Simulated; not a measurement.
# CH2LiSb: results and run times by method

CH2LiSb has 5 atoms, and is taken here as neutral and with spin multiplicity 1. A run at the r²SCAN-D4/def2-SVP level (59 basis functions) needed 4.5 s, on 1 thread of an AMD EPYC (Zen 3). Every run below took under ten seconds.

Neighbour distances: C–Sb 2.08 Å, Li–C 1.95 Å, C–H 1.10 Å. Single points, computed with an electronic-structure code. Hardware for each run: 1 thread of an AMD EPYC (Zen 3).

| Method | Basis | Energy (hartree) | Wall time | Notes |
| --- | --- | --- | --- | --- |
| r²SCAN-D4 | def2-SVP (59 functions) | −287.02457 | 4.5 s | no search from other starts; core potential |
| HF | STO-3G (39 functions) | −6297.15215 | 2.3 s |  |

No cost ratio is given, since the runs differ in settings.

The r²SCAN-D4/def2-SVP run was launched with `dft run input.yaml --threads 1 --pin off --max-ram 2610MiB --events-out events.jsonl --progress --plain --runs-dir runs`.

Times are wall-clock times, each measured once on a host shared with other jobs, which makes it rough. The times of the program are those of a development build of December 2026. Unless noted, its times include a search for a lower state from other starts. Results belong to these settings; their convergence is not shown here.
